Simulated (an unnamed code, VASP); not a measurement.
# Timings for HfB31As32: HSE06

The system is a supercell of composition HfB31As32 with a charge of −1 per cell. A run at the HSE06 level (64 atoms, 1×1×1 shifted k mesh) finished in 35 s in the unnamed code, on one NVIDIA GB200 GPU and 8 threads of an Arm Neoverse V2.

Cell: 64 atoms, edges of 9.536 Å, angles of 90°, 13.55 Å³ per atom. Single point with forces, populations and analysis of states, run with the unnamed code. Settings: plane waves to 420 eV with PAW; a 1×1×1 shifted k mesh; spin-polarised; symmetry off. HSE06 took 35 s on one NVIDIA GB200 GPU and 8 threads of an Arm Neoverse V2. Result: largest force 0.131 eV/Å.

At one k point in this cell, the results of HSE06 may be off.

Cell: 64 atoms, edges of 9.536 Å, angles of 90°, 13.55 Å³ per atom. Its atoms' positions may differ from those above. Single point with forces and stress, run with VASP 6.6.1. Settings: plane waves to 420 eV with PAW (As, B, Hf_pv); a 1×1×1 shifted k mesh; no spin polarisation; symmetry off; PBEsol with 1 MPI rank on a virtual AMD Turin. Result: largest force 0.348 eV/Å.

A busy host probably lengthened the run of PBEsol.

The HSE06 run was launched with `dft run in.yaml --threads 8 --pin off --max-ram 118750MiB --runs-dir r --events-out ev --progress --plain --backend cuda --devices 0, --max-vram 170GiB`.

Each time is the wall time of a single run on a host shared with other jobs, which makes it rough. Other jobs may have used the GPU too. The times of the unnamed code are those of a development build of December 2026. With spin, its times can include a search for a lower state. Results belong to these settings; their convergence is not shown here.
